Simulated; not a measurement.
# Be32AgS32: results and run times by method

The system is a supercell of composition Be32AgS32. A run at the HSE06 level (65 atoms, 1×1×1 shifted k mesh) finished in 2.4 min, on 8 threads of an Intel Xeon 6975P-C (Granite Rapids). Every run below took under five minutes.

Cell: 65 atoms, edges of 9.676 Å, angles of 90°, 13.94 Å³ per atom. Single point with forces, populations and analysis of states, run with an electronic-structure code. Settings: plane waves to 420 eV with PAW; a 1×1×1 shifted k mesh; spin-polarised; symmetry off. HSE06 took 2.4 min on 8 threads of an Intel Xeon 6975P-C (Granite Rapids). Result: largest force 0.084 eV/Å.

At one k point in this cell, the results of HSE06 may be off.

Starting cell: 65 atoms, edges of 9.676 Å, angles of 90°, 13.94 Å³ per atom. Its atoms' positions may differ from those above. Relaxation of the atoms, computed with an electronic-structure code. Further output: populations. Settings: plane waves to 420 eV with PAW; a 1×1×1 shifted k mesh; spin-polarised; symmetry off. PBEsol took 30 s on 8 threads of an AMD EPYC 9R45 (Zen 5). Result: gap 0.53 eV, net moment 1.00 μB.

The HSE06 run was launched with `dft run in.yaml --threads 8 --pin off --max-ram 13300MiB --runs-dir r --events-out ev --progress --plain`.

Times are wall-clock times, each measured once on a host shared with other jobs, which makes it rough. The times of the program are those of a development build of December 2026. With spin, its times can include a search for a lower state. Gaps lie between the cell's highest filled and lowest empty level on the k mesh. Results belong to these settings; their convergence is not shown here.
